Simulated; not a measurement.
BeZn2Se3: results and run times by method

The system is a crystal of composition BeZn2Se3. A run at the r²SCAN level (12 atoms, 6×6×4 k mesh) finished in 74 s, on 1 thread of an AMD EPYC 9R45 (Zen 5). Every run below took under five minutes.

Cell: 12 atoms, space group Cc, edges of 6.798, 6.798 and 6.763 Å, angles of 99.4°, 99.4° and 120.2°, 21.27 Å³ per atom. Single points with forces and stress, run with an electronic-structure code. Settings: a 6×6×4 k mesh; no spin polarisation. Hardware for each run: 1 thread of an AMD EPYC 9R45 (Zen 5).

Method  Basis        Gap (eV)  Pressure (GPa)  Largest force (eV/Å)  Wall time  Notes
PBE     PAW, 420 eV  1.95      0.0             0.001                 4.3 min    also bands on a path, DOS, populations and fields on a grid
r²SCAN  PAW, 500 eV  2.53      −1.8            0.156                 74 s

No cost ratio is given, since the runs differ in settings.

The r²SCAN run was launched with:
    dft run input.yaml --threads 1 --pin off --max-ram 2560MiB --backend cpu --events-out ev --progress --plain --runs-dir out

Times are wall-clock times, each measured once on a shared host, where other jobs can slow it. The program was a development build of December 2026, and later builds may differ in speed. Gaps are read on the k mesh, which can miss the band edges. Results belong to these settings; their convergence is not shown here.
